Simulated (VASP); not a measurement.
# What PBE and r²SCAN cost for Al5As

The system is a crystal of composition Al5As. A run at the r²SCAN level (6 atoms, 8×8×8 k mesh) needed 13 min in VASP, with 1 MPI rank on an Intel Xeon.

Cell: 6 atoms, space group Cmmm, edges of 6.664, 6.664 and 3.942 Å, angles of 90°, 90° and 144°, 17.14 Å³ per atom. Single points with forces and stress, run with VASP 6.6.1. Settings: an 8×8×8 k mesh; no spin polarisation.

| Method | Basis | Gap (eV) | Pressure (GPa) | Largest force (eV/Å) | Wall time | Hardware | Notes |
| --- | --- | --- | --- | --- | --- | --- | --- |
| PBE | PAW (Al, As), 500 eV | none | 0.0 | 0.004 | 2.6 min | 1 MPI rank, AMD EPYC (Zen 5) |  |
| r²SCAN | PAW (Al, As), 550 eV | none | −2.9 | 0.078 | 13 min | 1 MPI rank, Intel Xeon | also fields on a grid |

No ratio is drawn from the two times, since the runs differ in hardware and settings. The time of r²SCAN includes a first step with PBE, which took 3.5 min.

Each step of the r²SCAN run was launched with `mpirun -np 1 vasp_std > vasp.out`.

Times are wall-clock times, each measured once on a host shared with other jobs, which makes it rough. The results hold for the settings shown, and need not be converged.
